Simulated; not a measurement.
# C3H3FO: results and run times by method

C3H3FO (SMILES C=C=C(O)F) has 8 atoms, and is taken here as neutral and with spin multiplicity 1. A run at the CCSD(T)/def2-TZVPP level (197 basis functions) finished in 76 s, on 2 threads of an Arm Neoverse V2. Every run below took under five minutes.

Neighbour distances include: C–F 1.32 Å, C–O 1.34 Å, C–C 1.30 Å, O–H 0.96 Å. Single points, computed with an electronic-structure code. Each one ran with 2 threads of an Arm Neoverse V2.

| Method | Basis | Energy (hartree) | Correlation energy (hartree) | HOMO–LUMO gap (eV) | Dipole (D) | Wall time | Notes |
| --- | --- | --- | --- | --- | --- | --- | --- |
| BLYP-D4 | def2-TZVPP (197 functions) | −291.18684 | – | 3.81 | – | 1.8 s |  |
| revPBE-D4 | def2-TZVPP (197 functions) | −291.16432 | – | 3.81 | – | 1.6 s |  |
| B97M-V | def2-TZVPP (197 functions) | −291.17766 | – | 4.40 | – | 8.0 s |  |
| r²SCAN-D4 | def2-TZVPP (197 functions) | −291.08815 | – | 4.21 | 2.51 | 3.6 s | also forces |
| HSE06-D4 | def2-TZVPP (197 functions) | −290.90756 | – | 5.28 | – | 2.5 s |  |
| LC-ωPBE | def2-TZVPP (197 functions) | −291.04535 | – | 11.10 | – | 2.0 s |  |
| PBE0-D4 | def2-TZVPP (197 functions) | −290.92134 | – | 6.07 | – | 2.2 s |  |
| B2PLYP | def2-TZVPP (197 functions) | −291.02902 | – | – | – | 4.0 s | 5 frozen orbitals |
| MP2 | def2-QZVPP (375 functions) | −290.72367 | −1.02056 | – | – | 18 s | 5 frozen orbitals |
| RPA@PBE | def2-TZVPP (197 functions) | −291.10327 | −1.46912 | – | – | 4.1 s | 5 frozen orbitals |
| CCSD(T) | def2-TZVPP (197 functions) | −290.69701 | −1.00652 | – | – | 76 s | 5 frozen orbitals |

With matching settings and hardware, B2PLYP/def2-TZVPP took about 2.3 times as long as BLYP-D4/def2-TZVPP, RPA@PBE/def2-TZVPP about 2.3 times and CCSD(T)/def2-TZVPP about 43 times. No ratio to BLYP-D4/def2-TZVPP is drawn for r²SCAN-D4/def2-TZVPP or MP2/def2-QZVPP, since the runs differ in settings.

The CCSD(T)/def2-TZVPP run was launched with `dft run in.yaml --threads 2 --pin off --events-out ev --progress --plain --max-ram 4352MiB`.

Each time is the wall time of a single run on a host shared with other jobs, which makes it rough. The times of the program are those of a development build of December 2026. Unless noted, its times include a search for a lower state from other starts. Results belong to these settings; their convergence is not shown here.
